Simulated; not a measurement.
# USbAs at 2 levels of theory: results, times and hardware

The system is a crystal of composition USbAs. A run at the HSE06 level (6 atoms, 4×4×2 k mesh) needed 5.6 min, on 8 threads of an Arm Neoverse V2, building on an earlier run. Every run below took under ten minutes.

Cell: 6 atoms, space group P4/nmm, edges of 4.172, 4.172 and 8.384 Å, angles of 90°, 24.32 Å³ per atom. Single points with forces, stress, populations and fields on a grid, run with an electronic-structure code. Settings: plane waves to 420 eV with PAW; a 4×4×2 k mesh; spin-polarised. Each one ran with 8 threads of an Arm Neoverse V2.
- PBE: 17 s; no gap, pressure −1.1 GPa, largest force 0.433 eV/Å
- HSE06 (started from an earlier run; also DOS): 5.6 min; no gap, pressure 0.3 GPa, largest force 0.545 eV/Å

No cost ratio is given, since the runs differ in settings.

The HSE06 run was launched with `dft run input.yaml --threads 8 --pin off --max-ram 12288MiB --backend cpu --events-out ev --progress --plain --runs-dir out`.

Each time is the wall time of a single run on a host shared with other jobs, which makes it rough. The times of the program are those of a development build of December 2026. With spin, its times can include a search for a lower state. Some runs may not have reached the lowest state. Results belong to these settings; their convergence is not shown here.
